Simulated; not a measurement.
# Timings for Ga4P4: PBE and PBE0

Ga4P4 has 8 atoms, and is taken here with a charge of −1 and with spin multiplicity 2. A run at the PBE0-D4/def2-SVP level (200 basis functions) needed 21 s, on 4 threads of an Arm Neoverse V2.

Neighbour distances: Ga–Ga 2.99 Å, Ga–P 2.52 Å, P–P 2.29 Å. Single points, computed with an electronic-structure code. Settings: def2-SVP (200 functions); unrestricted; no search from other starts. Each run used 4 threads of an Arm Neoverse V2.

| Method | Energy (hartree) | Wall time | Notes |
| --- | --- | --- | --- |
| PBE-D4 | −9061.88918 | 10 s | started from an earlier run |
| PBE0-D4 | −9062.12862 | 21 s |  |

No ratio is drawn from the two times, since the runs differ in settings. The highest filled level lies above zero in at least one run, where the extra charge is then held only by the finite basis.

The PBE0-D4 run was launched with `dft run in.yaml --threads 4 --pin off --events-out ev --progress --plain --max-ram 4787MiB`.

Each time is the wall time of a single run on a host shared with other jobs, which makes it rough. The times of the program are those of a development build of December 2026. Results belong to these settings; their convergence is not shown here.
